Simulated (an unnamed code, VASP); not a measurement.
MgBi2Se4: PBEsol and r²SCAN

The system is a crystal of composition MgBi2Se4. A relaxation of cell and atoms at the r²SCAN+rVV10 level (7 atoms, 4×4×4 k mesh) needed 90 min in VASP, with 1 MPI rank on an Intel Xeon.

Starting cell: 7 atoms, space group I422, edges of 6.232 Å, angles of 109.1°, 109.1° and 110.1°, 26.61 Å³ per atom. Relaxation of cell and atoms, run with VASP 6.6.1. Settings: plane waves to 660 eV with PAW (Bi_d, Mg, Se); a 4×4×4 k mesh; no spin polarisation. r²SCAN+rVV10 took 90 min with 1 MPI rank on an Intel Xeon. Result: relaxed volume 27.61 Å³/atom, gap 0.09 eV.

The time of r²SCAN+rVV10 includes a first relaxation with PBE, which took 14 min.

Starting cell: 7 atoms, space group I422, edges of 6.446 Å, angles of 104°, 104° and 121.1°, 28.54 Å³ per atom. Relaxation of cell and atoms, computed with the unnamed code. Settings: plane waves to 420 eV with PAW; a 4×4×4 k mesh; no spin polarisation; PBEsol. Result: relaxed volume 26.61 Å³/atom, gap 0.18 eV.

Each step of the r²SCAN+rVV10 run was launched with:
    mpirun -np 1 vasp_std > vasp.out

Each time is the wall time of a single run on a shared host, where other jobs can slow it. The unnamed code was a development build of December 2026. Gaps are read on the k mesh, which can miss the band edges. The results hold for the settings shown, and need not be converged.
